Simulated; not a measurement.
# C2H5OZn: results and run times by method

C2H5OZn (SMILES C[CH][O][ZnH]) has 9 atoms, and is taken here as neutral and with spin multiplicity 2. A run at the r²SCAN-D4/def2-SVP level (98 basis functions) finished in 5.4 s, on 2 threads of an Arm Neoverse V1.

Neighbour distances include: Zn–O 1.98 Å, C–O 1.25 Å, C–C 1.49 Å, Zn–H 1.57 Å. Single points, run with an electronic-structure code. Settings: unrestricted. Each run used 2 threads of an Arm Neoverse V1.

| Method | Basis | Energy (hartree) | Wall time | Notes |
| --- | --- | --- | --- | --- |
| r²SCAN-D4 | def2-SVP (98 functions) | −1933.29052 | 5.4 s | no search from other starts |
| HF | STO-3G (38 functions) | −1908.95892 | 14 s |  |

No cost ratio is given, since the runs differ in settings. ⟨S²⟩ of the unrestricted determinant reaches 2.13, against 0.75 for a pure spin state.

The r²SCAN-D4/def2-SVP run was launched with `dft run input.yaml --threads 2 --pin off --max-ram 4350MiB --events-out events.jsonl --progress --plain --runs-dir runs`.

Times are wall-clock times, each measured once on a shared host, where other jobs can slow it. The program was a development build of December 2026, and later builds may differ in speed. Unless noted, its times include a search for a lower state from other starts. The results hold for the settings shown, and need not be converged.
